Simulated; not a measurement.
# What r²SCAN and HSE06 cost for BeSi18N24

The system is a supercell of composition BeSi18N24 with a charge of +1 per cell. A run at the HSE06 level (43 atoms, 1×1×1 shifted k mesh) finished in 12 s, on one NVIDIA H100 GPU and 4 threads of an AMD EPYC 7R13 (Zen 3). Every run below took under a minute.

Cell: 43 atoms, edges of 7.625, 7.625 and 8.731 Å, angles of 90°, 90° and 120°, 10.22 Å³ per atom. Single points with forces, populations and analysis of states, run with an electronic-structure code. Settings: a 1×1×1 shifted k mesh; spin-polarised; symmetry off. Hardware for each run: one NVIDIA H100 GPU and 4 threads of an AMD EPYC 7R13 (Zen 3).

| Method | Basis | Gap (eV) | Largest force (eV/Å) | Net moment (μB) | Wall time |
| --- | --- | --- | --- | --- | --- |
| r²SCAN | PAW, 500 eV | 2.15 | 0.223 | 1.00 | 4.7 s |
| HSE06 | PAW, 420 eV | 2.64 | 0.138 | 1.00 | 12 s |

No ratio is drawn from the two times, since the runs differ in settings.

The HSE06 run was launched with `dft run in.yaml --threads 4 --pin off --max-ram 42750MiB --runs-dir r --events-out ev --progress --plain --backend cuda --devices 0, --max-vram 37GiB`.

Each time is the wall time of a single run on a shared host, where other jobs can slow it. Other jobs may have used the GPU too. The times of the program are those of a development build of December 2026. With spin, its times can include a search for a lower state. Gaps lie between the cell's highest filled and lowest empty level on the k mesh. The 1×1×1 mesh is coarse, and a denser one would cost more. Results belong to these settings; their convergence is not shown here.
